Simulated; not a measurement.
# The cost of calculations on C2H8O2Si

C2H8O2Si (SMILES CC(O)[SiH2]O) has 13 atoms, and is taken here as neutral and with spin multiplicity 1. A run at the CCSD(T)/def2-TZVPP level (278 basis functions) finished in 3.9 min, on 4 threads of an Arm Neoverse V1. Every run below took under five minutes.

Neighbour distances include: Si–O 1.65 Å, Si–C 1.89 Å, C–O 1.44 Å, C–C 1.51 Å. Single points, computed with an electronic-structure code. Each run used 4 threads of an Arm Neoverse V1.

| Method | Basis | Energy (hartree) | Correlation energy (hartree) | HOMO–LUMO gap (eV) | Dipole (D) | Wall time | Notes |
| --- | --- | --- | --- | --- | --- | --- | --- |
| LDA | def2-TZVPP (278 functions) | −518.10655 | – | 5.23 | – | 1.4 s |  |
| BLYP-D4 | def2-TZVPP (278 functions) | −521.05336 | – | 5.32 | – | 2.5 s |  |
| B97M-V | def2-TZVPP (278 functions) | −520.99295 | – | 5.98 | – | 10 s |  |
| r²SCAN-D4 | def2-TZVPP (278 functions) | −520.96441 | – | 6.11 | 1.64 | 5.5 s | also forces |
| HSE06-D4 | def2-TZVPP (278 functions) | −520.71853 | – | 6.89 | – | 3.7 s |  |
| PBE0-D4 | def2-TZVPP (278 functions) | −520.73759 | – | 7.67 | – | 3.3 s |  |
| r²SCANh-D4 | def2-TZVPP (278 functions) | −520.95106 | – | 6.94 | – | 6.0 s |  |
| B2PLYP | def2-TZVPP (278 functions) | −520.81849 | – | – | – | 6.5 s | 9 frozen orbitals |
| MP2 | def2-QZVPP (538 functions) | −520.25117 | −1.03036 | – | – | 29 s | 9 frozen orbitals |
| RPA@PBE | def2-TZVPP (278 functions) | −520.70513 | −1.56531 | – | – | 6.0 s | 9 frozen orbitals |
| CCSD(T) | def2-TZVPP (278 functions) | −520.23791 | −1.03746 | – | – | 3.9 min | 9 frozen orbitals |

With matching settings and hardware, B2PLYP/def2-TZVPP took about 4.5 times as long as LDA/def2-TZVPP, RPA@PBE/def2-TZVPP about 4.1 times and CCSD(T)/def2-TZVPP about 160 times. No ratio to LDA/def2-TZVPP is drawn for r²SCAN-D4/def2-TZVPP or MP2/def2-QZVPP, since the runs differ in settings.

The CCSD(T)/def2-TZVPP run was launched with `dft run in.yaml --threads 4 --pin off --events-out ev --progress --plain --max-ram 10444MiB`.

Times are wall-clock times, each measured once on a shared host, where other jobs can slow it. The program was a development build of December 2026, and later builds may differ in speed. Unless noted, its times include a search for a lower state from other starts. Results belong to these settings; their convergence is not shown here.
